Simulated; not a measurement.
# How long does HSE06 take for Li31AlCl32?

The system is a supercell of composition Li31AlCl32 with a charge of +1 per cell. A run at the HSE06 level (64 atoms, 1×1×1 shifted k mesh) finished in 20 s, on one NVIDIA GB200 GPU and 8 threads of an Arm Neoverse V2. Every run below took under a minute.

Cell: 64 atoms, edges of 10.133 Å, angles of 90°, 16.26 Å³ per atom. Single point with forces, populations and analysis of states, run with an electronic-structure code. Settings: plane waves to 420 eV with PAW; a 1×1×1 shifted k mesh; spin-polarised; symmetry off. HSE06 took 20 s on one NVIDIA GB200 GPU and 8 threads of an Arm Neoverse V2. Result: largest force 0.020 eV/Å.

At one k point in this cell, the results of HSE06 may be off.

Starting cell: 64 atoms, edges of 10.133 Å, angles of 90°, 16.26 Å³ per atom. Its atoms' positions may differ from those above. Relaxation of the atoms, computed with an electronic-structure code. Further output: populations. Settings: plane waves to 420 eV with PAW; a 1×1×1 shifted k mesh; spin-polarised; symmetry off. PBEsol took 3.8 s on one NVIDIA GB200 GPU and 8 threads of an Arm Neoverse V2. Result: gap 0.58 eV, net moment 1.00 μB.

The HSE06 run was launched with `dft run in.yaml --threads 8 --pin off --max-ram 118750MiB --runs-dir r --events-out ev --progress --plain --backend cuda --devices 0, --max-vram 170GiB`.

Times are wall-clock times, each measured once on a shared host, where other jobs can slow it. Other jobs may have used the GPU too. The times of the program are those of a development build of December 2026. With spin, its times can include a search for a lower state. Gaps lie between the cell's highest filled and lowest empty level on the k mesh. The results hold for the settings shown, and need not be converged.
